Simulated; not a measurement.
# KBr2 at 10 levels of theory: results, times and hardware

KBr2 has 3 atoms, and is taken here with a charge of −1 and with spin multiplicity 1. A run at the CCSD(T)/def2-TZVPPD level (150 basis functions) finished in 26 s, on 4 threads of an Intel Xeon at 2.5 GHz, building on an earlier run. Every run below took under a minute.

Neighbour distances: K–Br 3.02 Å. Single points, computed with an electronic-structure code. Settings: no search from other starts; started from an earlier run. Each run used 4 threads of an Intel Xeon at 2.5 GHz.

| Method | Basis | Energy (hartree) | Correlation energy (hartree) | HOMO–LUMO gap (eV) | Wall time | Notes |
| --- | --- | --- | --- | --- | --- | --- |
| PBE-D4 | def2-TZVPD (150 functions) | −5747.47174 | – | 3.65 | 5.5 s |  |
| r²SCAN-D4 | def2-TZVPD (150 functions) | −5748.40236 | – | 4.42 | 7.5 s |  |
| HF | def2-TZVPD (150 functions) | −5744.21380 | – | 8.92 | 5.0 s |  |
| CAM-B3LYP-D4 | def2-TZVPD (150 functions) | −5748.75019 | – | 6.92 | 8.6 s |  |
| LC-ωPBE | def2-TZVPD (150 functions) | −5747.61684 | – | 8.78 | 6.0 s |  |
| ωB97X-V | def2-TZVPD (150 functions) | −5747.91551 | – | 8.47 | 16 s |  |
| PBE-QIDH | def2-TZVPD (150 functions) | −5746.98836 | – | – | 12 s | 23 frozen orbitals |
| MP2 | def2-TZVPD (150 functions) | −5744.94250 | −0.72870 | – | 6.5 s | 23 frozen orbitals |
| RPA@PBE | def2-TZVPD (150 functions) | −5745.26444 | −1.08240 | – | 6.5 s | 23 frozen orbitals |
| CCSD(T) | def2-TZVPPD (150 functions) | −5744.98442 | −0.77062 | – | 26 s | 23 frozen orbitals |

No ratio to PBE-D4/def2-TZVPD is drawn for the higher levels, because of different settings or a start from an earlier run.

The CCSD(T)/def2-TZVPPD run was launched with `dft run in.yaml --threads 4 --pin off --events-out ev --progress --plain --max-ram 3916MiB`.

Each time is the wall time of a single run on a host shared with other jobs, which makes it rough. The times of the program are those of a development build of December 2026. The results hold for the settings shown, and need not be converged.
